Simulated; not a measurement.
# The cost of calculations on K2SO3

The system is a crystal of composition K2SO3. A run at the r²SCAN level (12 atoms, 6×6×1 k mesh) needed 21 s, on 1 thread of an Arm Neoverse V2. Every run below took under ten minutes.

Cell: 12 atoms, space group P6_3/mmc, edges of 3.548, 3.548 and 20.454 Å, angles of 90°, 90° and 120°, 18.58 Å³ per atom. Single points with forces and stress, computed with an electronic-structure code. Settings: a 6×6×1 k mesh; no spin polarisation.

| Method | Basis | Gap (eV) | Pressure (GPa) | Largest force (eV/Å) | Wall time | Hardware |
| --- | --- | --- | --- | --- | --- | --- |
| PBE | PAW, 420 eV | none | 2.3 | 2.281 | 5.5 s | 1 thread, Arm Neoverse V1 |
| r²SCAN | PAW, 500 eV | none | 0.6 | 2.363 | 21 s | 1 thread, Arm Neoverse V2 |

No cost ratio is given, since the runs differ in hardware and settings. The forces show that the atoms are well away from equilibrium.

Starting cell: 12 atoms, space group P6_3/mmc, edges of 3.201, 3.201 and 20.170 Å, angles of 90°, 90° and 120°, 14.91 Å³ per atom. Relaxation of cell and atoms, computed with an electronic-structure code. Further output: populations. Settings: plane waves to 500 eV with PAW; a 12×12×2 k mesh; spin-polarised. r²SCAN took 6.5 min on 1 thread of an Arm Neoverse V2. Result: relaxed volume 14.91 Å³/atom, no gap, net moment 2.79 μB.

The r²SCAN (single point) run was launched with `dft run input.yaml --threads 1 --pin off --max-ram 3072MiB --backend cpu --events-out ev --progress --plain --runs-dir out`.

Times are wall-clock times, each measured once on a host shared with other jobs, which makes it rough. The program was a development build of December 2026, and later builds may differ in speed. With spin, its times can include a search for a lower state. Some runs may not have reached the lowest state. Results belong to these settings; their convergence is not shown here.
